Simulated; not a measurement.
# How long does CCSD(T) take for Ti2H4?

Ti2H4 has 6 atoms, and is taken here with a charge of −1 and with spin multiplicity 2. A run at the CCSD(T)/def2-TZVPD level (132 basis functions) finished in 59 s, on 4 threads of an Intel Xeon Platinum 8488C (Sapphire Rapids), building on an earlier run.

Neighbour distances: Ti–Ti 2.12 Å, Ti–H 1.77 to 1.95 Å. Single points, run with an electronic-structure code. Settings: def2-TZVPD (132 functions); unrestricted. Hardware for each run: 4 threads of an Intel Xeon Platinum 8488C (Sapphire Rapids).

| Method | Energy (hartree) | Correlation energy (hartree) | Wall time | Notes |
| --- | --- | --- | --- | --- |
| PBE-D4 | −1700.78626 | – | 4.9 s | no search from other starts; started from an earlier run |
| r²SCAN-D4 | −1701.15026 | – | 8.5 s | no search from other starts; started from an earlier run |
| PBE0-D4 | −1700.79406 | – | 32 s |  |
| CCSD(T) | −1699.80539 | −0.76033 | 59 s | 10 frozen orbitals; no search from other starts; started from an earlier run |

No ratio to PBE-D4 is drawn for r²SCAN-D4, PBE0-D4 or CCSD(T), because of different settings or a start from an earlier run. The highest filled level lies above zero in at least one run, where the extra charge is then held only by the finite basis. ⟨S²⟩ of the unrestricted determinant reaches 2.62, against 0.75 for a pure spin state. The T1 diagnostic reaches 0.097, so coupled cluster is less dependable here than usual.

The CCSD(T) run was launched with `dft run in.yaml --threads 4 --pin off --events-out ev --progress --plain --max-ram 3916MiB`.

Times are wall-clock times, each measured once on a host shared with other jobs, which makes it rough. The program was a development build of December 2026, and later builds may differ in speed. Unless noted, its times include a search for a lower state from other starts. The results hold for the settings shown, and need not be converged.
